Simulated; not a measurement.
# What revPBE and r²SCAN0 cost for C2H5BO

C2H5BO has 9 atoms, and is taken here with a charge of +1 and with spin multiplicity 2. A run at the r²SCAN0/aug-cc-pVDZ level (137 basis functions) finished in 39 s, on 2 threads of an Arm Neoverse V1. Every run below took under a minute.

Neighbour distances include: C–O 1.40 Å, C–C 1.54 Å, B–C 1.52 to 1.53 Å, O–H 0.96 Å. Single points, run with an electronic-structure code. Hardware for each run: 2 threads of an Arm Neoverse V1.
- revPBE (6-31++G**, 102 functions; unrestricted; no search from other starts; density fitting): 2.7 s; energy −178.82872 hartree
- r²SCAN0 (aug-cc-pVDZ, 137 functions; restricted open-shell): 39 s; energy −178.75116 hartree

No ratio is drawn from the two times, since the runs differ in settings.

The r²SCAN0/aug-cc-pVDZ run was launched with `dft run in.yaml --threads 2 --pin off --events-out ev --progress --plain --max-ram 4352MiB`.

Each time is the wall time of a single run on a shared host, where other jobs can slow it. The times of the program are those of a development build of December 2026. Unless noted, its times include a search for a lower state from other starts. The results hold for the settings shown, and need not be converged.
